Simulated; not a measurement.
The cost of calculations on NiH

NiH (SMILES [NiH]) has 2 atoms, and is taken here as neutral and with spin multiplicity 2. A geometry optimisation at the B2PLYP/def2-TZVPP level (78 basis functions) finished in 34 s, on 2 threads of an Intel Xeon Platinum 8259CL (Cascade Lake).

Neighbour distances at the start: Ni–H 1.47 Å. Geometry optimisations, run with an electronic-structure code. Settings: def2-TZVPP (78 functions); unrestricted. Each run used 2 threads of an Intel Xeon Platinum 8259CL (Cascade Lake).

Method     Energy (hartree)  Dipole (D)  Wall time  Notes
PBE-D4     −1508.64669       2.10        18 s
r²SCAN-D4  −1508.86439       2.25        40 s
B3LYP-D4   −1508.93640       2.41        15 s
B2PLYP     −1508.71003       –           34 s       5 frozen orbitals

No ratio to PBE-D4 is drawn for r²SCAN-D4, B3LYP-D4 or B2PLYP, because of possibly different numbers of steps.

The B2PLYP run was launched with:
    dft run input.yaml --threads 2 --pin off --max-ram 5120MiB --backend cpu --events-out ev --progress --plain --runs-dir out

Each time is the wall time of a single run on a shared host, where other jobs can slow it. The program was a development build of December 2026, and later builds may differ in speed. Unless noted, its times include a search for a lower state from other starts. The results hold for the settings shown, and need not be converged.
